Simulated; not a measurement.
# The cost of calculations on GaSiNH2O

GaSiNH2O (SMILES [NH]1[SiH]2[O][Ga]12) has 6 atoms, and is taken here as neutral and with spin multiplicity 1. A run at the CCSD(T)/def2-TZVP level (159 basis functions) took 40 s, on 2 threads of an Arm Neoverse V2. Every run below took under a minute.

Neighbour distances include: Ga–Si 2.68 Å, Ga–O 2.12 Å, Ga–N 2.18 Å, Si–O 1.59 Å. Single points, computed with an electronic-structure code. Each one ran with 2 threads of an Arm Neoverse V2.

| Method | Basis | Energy (hartree) | Correlation energy (hartree) | HOMO–LUMO gap (eV) | Dipole (D) | Wall time | Notes |
| --- | --- | --- | --- | --- | --- | --- | --- |
| PBE0 | def2-TZVPD (192 functions) | −2345.14570 | – | 4.91 | 3.14 | 6.6 s | also forces |
| CCSD(T) | def2-TZVP (159 functions) | −2343.59089 | −0.79827 | – | – | 40 s | 16 frozen orbitals |

No ratio is drawn from the two times, since the runs differ in settings.

The CCSD(T)/def2-TZVP run was launched with `dft run input.yaml --threads 2 --pin off --max-ram 4350MiB --events-out events.jsonl --progress --plain --runs-dir runs`.

Each time is the wall time of a single run on a host shared with other jobs, which makes it rough. The times of the program are those of a development build of December 2026. Unless noted, its times include a search for a lower state from other starts. Results belong to these settings; their convergence is not shown here.
